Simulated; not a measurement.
# C2H8FNOSi: results and run times by method

C2H8FNOSi (SMILES NC([SiH3])OCF) has 14 atoms, and is taken here as neutral and with spin multiplicity 1. A geometry optimisation at the PBE0/6-31G* level (110 basis functions) took 34 s, on 2 threads of an Arm Neoverse V2. Every run below took under a minute.

Neighbour distances at the start include: Si–C 1.89 Å, C–F 1.34 Å, C–O 1.37 to 1.44 Å, C–N 1.44 Å. Geometry optimisations, computed with an electronic-structure code.

| Method | Basis | Energy (hartree) | Dipole (D) | Wall time | Hardware | Notes |
| --- | --- | --- | --- | --- | --- | --- |
| PBE | 6-31G (74 functions) | −599.67387 | 1.22 | 36 s | 1 thread, Arm Neoverse V2 | no search from other starts |
| PBE0 | 6-31G* (110 functions) | −599.82696 | 0.72 | 34 s | 2 threads, Arm Neoverse V2 |  |

No cost ratio is given, since the runs differ in hardware and settings.

The PBE0/6-31G* run was launched with `dft run input.yaml --threads 2 --pin off --max-ram 3072MiB --backend cpu --events-out ev --progress --plain --runs-dir out`.

Times are wall-clock times, each measured once on a shared host, where other jobs can slow it. The times of the program are those of a development build of December 2026. Unless noted, its times include a search for a lower state from other starts. The results hold for the settings shown, and need not be converged.
